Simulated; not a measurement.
# How long does CCSD(T) take for MgNH4?

MgNH4 has 6 atoms, and is taken here with a charge of +1 and with spin multiplicity 1. A run at the CCSD(T)/def2-TZVPP level (119 basis functions) finished in 7.5 s, on 2 threads of an Arm Neoverse V2. Every run below took under ten seconds.

Neighbour distances: Mg–N 1.83 Å, Mg–H 2.13 Å, N–H 1.01 Å, H–H 0.76 Å. Single points, run with an electronic-structure code. Settings: def2-TZVPP (119 functions). Hardware for each run: 2 threads of an Arm Neoverse V2.

| Method | Energy (hartree) | Correlation energy (hartree) | HOMO–LUMO gap (eV) | Wall time | Notes |
| --- | --- | --- | --- | --- | --- |
| PBE-D4 | −256.77341 | – | – | 0.80 s |  |
| r²SCAN-D4 | −256.91241 | – | – | 1.5 s |  |
| B3LYP-D4 | −257.00081 | – | – | 0.90 s |  |
| PBE0-D4 | −256.79612 | – | 3.75 | 0.85 s |  |
| ωB97M-V | −256.92538 | – | – | 3.9 s |  |
| CCSD(T) | −256.60686 | −0.46676 | – | 7.5 s | 2 frozen orbitals |

On like hardware and at like settings, ωB97M-V took about 2.6 times as long as r²SCAN-D4, and CCSD(T) about 5.0 times. No ratio to r²SCAN-D4 is drawn for B3LYP-D4 or PBE0-D4, because of a very short run.

The CCSD(T) run was launched with `dft run in.yaml --threads 2 --pin off --events-out ev --progress --plain --max-ram 4352MiB`.

Each time is the wall time of a single run on a host shared with other jobs, which makes it rough. The times of the program are those of a development build of December 2026. Unless noted, its times include a search for a lower state from other starts. The results hold for the settings shown, and need not be converged.
